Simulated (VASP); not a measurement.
# Rb at 3 levels of theory: results, times and hardware

The system is a crystal of composition Rb. A run at the r²SCAN level (4 atoms, 4×4×4 k mesh) took 11 min in VASP, with 1 MPI rank on an Intel Xeon 6975P-C (Granite Rapids).

Cell: 4 atoms, space group Cmce, edges of 7.530, 7.530 and 7.664 Å, angles of 90°, 90° and 118.9°, 95.10 Å³ per atom. Single points with forces and stress, run with VASP 6.6.1. Settings: a 4×4×4 k mesh; no spin polarisation.

| Method | Basis | Gap (eV) | Pressure (GPa) | Largest force (eV/Å) | Wall time | Hardware |
| --- | --- | --- | --- | --- | --- | --- |
| PBE | PAW (Rb_sv), 520 eV | none | 0.3 | 0.016 | 3.0 min | 1 MPI rank, Intel Xeon 6975P-C (Granite Rapids) |
| PBEsol | PAW (Rb_sv), 500 eV | none | 0.2 | 0.020 | 2.4 min | 1 MPI rank, Intel Xeon |
| r²SCAN | PAW (Rb_sv), 520 eV | none | 0.3 | 0.038 | 11 min | 1 MPI rank, Intel Xeon 6975P-C (Granite Rapids) |

No ratio to PBE is drawn for r²SCAN, since the runs differ in settings. The time of r²SCAN includes a first step with PBE, which took 77 s. A busy host probably lengthened the run of PBE.

Each step of the r²SCAN run was launched with `mpirun -np 1 vasp_std > vasp.out`.

Each time is the wall time of a single run on a shared host, where other jobs can slow it. The results hold for the settings shown, and need not be converged.
